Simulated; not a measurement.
# The cost of calculations on ZrTi3

The system is a crystal of composition ZrTi3. A relaxation of cell and atoms at the r²SCAN level (4 atoms, 10×10×10 k mesh) took 94 s, on 1 thread of an Intel Xeon at 2.5 GHz (Skylake/Cascade Lake). Every run below took under five minutes.

Starting cell: 4 atoms, space group Fm-3m, edges of 4.715 Å, angles of 60°, 18.53 Å³ per atom. Relaxation of cell and atoms, run with an electronic-structure code. Settings: plane waves to 500 eV with PAW; a 10×10×10 k mesh; no spin polarisation. r²SCAN took 94 s on 1 thread of an Intel Xeon at 2.5 GHz (Skylake/Cascade Lake). Result: relaxed volume 18.60 Å³/atom, no gap.

Starting cell: 4 atoms, space group Fm-3m, edges of 4.650 Å, angles of 60°, 17.77 Å³ per atom. Relaxation of cell and atoms, run with an electronic-structure code. Settings: plane waves to 420 eV with PAW; a 12×12×12 k mesh; no spin polarisation. PBEsol took 30 s on 1 thread of an Arm Neoverse V2. Result: relaxed volume 17.85 Å³/atom, no gap.

The r²SCAN run was launched with `dft run input.yaml --threads 1 --pin off --max-ram 2560MiB --backend cpu --events-out ev --progress --plain --runs-dir out`.

Each time is the wall time of a single run on a host shared with other jobs, which makes it rough. The times of the program are those of a development build of December 2026. The results hold for the settings shown, and need not be converged.
